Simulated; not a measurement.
# Timings for CH3ClF2MoO2: PBE0 and B3LYP

CH3ClF2MoO2 has 10 atoms, and is taken here with a charge of +1 and with spin multiplicity 2. A run at the B3LYP-D3(BJ)/ANO-RCC-VTZP level (294 basis functions) needed 6.8 min, on 4 threads of an Arm Neoverse V1.

Neighbour distances include: Mo–Cl 2.30 Å, Mo–F 1.85 Å, Mo–O 1.65 to 1.83 Å, C–O 1.40 Å. Single point, computed with an electronic-structure code. Settings: ANO-RCC-VTZP (294 functions); restricted open-shell. B3LYP-D3(BJ) took 6.8 min on 4 threads of an Arm Neoverse V1. Result: energy −4900.39931 hartree.

Another geometry was used too. Neighbour distances include: Mo–Cl 2.32 Å, Mo–F 1.85 Å, Mo–O 1.64 to 1.82 Å, C–O 1.39 Å. Single point, computed with an electronic-structure code. Settings: def2-SVPD (197 functions); unrestricted; core potential. PBE0 took 58 s on 2 threads of an Arm Neoverse V2. Result: energy −917.24313 hartree.

The B3LYP-D3(BJ)/ANO-RCC-VTZP run was launched with `dft run in.yaml --threads 4 --pin off --events-out ev --progress --plain --max-ram 11315MiB`.

Each time is the wall time of a single run on a host shared with other jobs, which makes it rough. The program was a development build of December 2026, and later builds may differ in speed. Unless noted, its times include a search for a lower state from other starts. The results hold for the settings shown, and need not be converged.
